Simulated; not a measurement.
# Timings for C5H7ClO2: r²SCAN, CCSD(T) and more

C5H7ClO2 (SMILES O=CC1OCCC1Cl) has 15 atoms, and is taken here as neutral and with spin multiplicity 1. A run at the CCSD(T)/def2-SVP level (151 basis functions) finished in 88 s, on 2 threads of an Arm Neoverse V1.

Neighbour distances: C–Cl 1.81 Å, C–O 1.20 to 1.42 Å, C–C 1.52 to 1.53 Å, C–H 1.10 to 1.12 Å. Single points, computed with an electronic-structure code. Hardware for each run: 2 threads of an Arm Neoverse V1.
- MP2 (def2-TZVPP, 357 functions; 12 frozen orbitals): 23 s; energy −804.23573 hartree, correlation energy −1.47217 hartree
- CCSD(T) (def2-SVP, 151 functions; 12 frozen orbitals): 88 s; energy −803.48079 hartree, correlation energy −1.27136 hartree

No ratio is drawn from the two times, since the runs differ in settings.

Another geometry was used too. Neighbour distances: C–Cl 1.79 Å, C–O 1.20 to 1.42 Å, C–C 1.52 to 1.53 Å, C–H 1.09 to 1.10 Å. Single point, computed with an electronic-structure code. Settings: def2-SVP (151 functions); no search from other starts. r²SCAN-D4 took 4.2 s on 2 threads of an Arm Neoverse V1. Result: energy −804.74805 hartree, HOMO–LUMO gap 3.97 eV.

The CCSD(T)/def2-SVP run was launched with `dft run input.yaml --threads 2 --pin off --max-ram 5220MiB --events-out events.jsonl --progress --plain --runs-dir runs`.

Times are wall-clock times, each measured once on a shared host, where other jobs can slow it. The program was a development build of December 2026, and later builds may differ in speed. Unless noted, its times include a search for a lower state from other starts. The results hold for the settings shown, and need not be converged.
